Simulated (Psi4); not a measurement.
# How long does MP3 take for SF6?

SF6 (SMILES FS(F)(F)(F)(F)F) has 7 atoms, and is taken here as neutral and with spin multiplicity 3, which need not be its ground state. A run at the MP3/6-31G* level (102 basis functions) finished in 20 s in Psi4, on 1 thread of an AMD EPYC 9R45 (Zen 5). Every run below took under five minutes.

Neighbour distances: S–F 1.57 Å. Single points, computed with Psi4 1.11. Settings: 6-31G* (102 functions); unrestricted.

| Method | Energy (hartree) | Correlation energy (hartree) | Wall time | Hardware | Notes |
| --- | --- | --- | --- | --- | --- |
| BLYP | −996.75486 | – | 92 s | 1 thread, AMD EPYC 7R43 (Zen 3) | also forces |
| PBE | −996.10177 | – | 2.9 min | 1 thread, AMD EPYC 7R43 (Zen 3) | also forces |
| r²SCAN | −996.54759 | – | 2.8 min | 1 thread, AMD EPYC 7R43 (Zen 3) | also forces |
| HF | −993.53893 | – | 6.6 s | 1 thread, AMD EPYC 7R43 (Zen 3) |  |
| HSE06 | −996.15531 | – | 1.8 min | 1 thread, Intel Xeon Platinum 8488C (Sapphire Rapids) | also forces |
| PBE0 | −996.08735 | – | 53 s | 1 thread, AMD EPYC 9R45 (Zen 5) | also forces |
| ωB97M-V | −996.61168 | – | 3.9 min | 1 thread, Intel Xeon Platinum 8488C (Sapphire Rapids) |  |
| B2PLYP | −996.17426 | – | 78 s | 1 thread, Intel Xeon Platinum 8488C (Sapphire Rapids) | 11 frozen orbitals; density fitting for correlation |
| MP2 | −994.81481 | −1.27588 | 15 s | 1 thread, AMD EPYC 7R43 (Zen 3) | 11 frozen orbitals |
| MP3 | −994.77106 | −1.23213 | 20 s | 1 thread, AMD EPYC 9R45 (Zen 5) | 11 frozen orbitals |

With matching settings and hardware, r²SCAN took about 1.8 times as long as BLYP. No ratio to BLYP is drawn for the other higher levels, since the runs differ in hardware or settings.

The MP3 run was launched with `python run.py`.

Times are wall-clock times, each measured once on a shared host, where other jobs can slow it. Results belong to these settings; their convergence is not shown here.
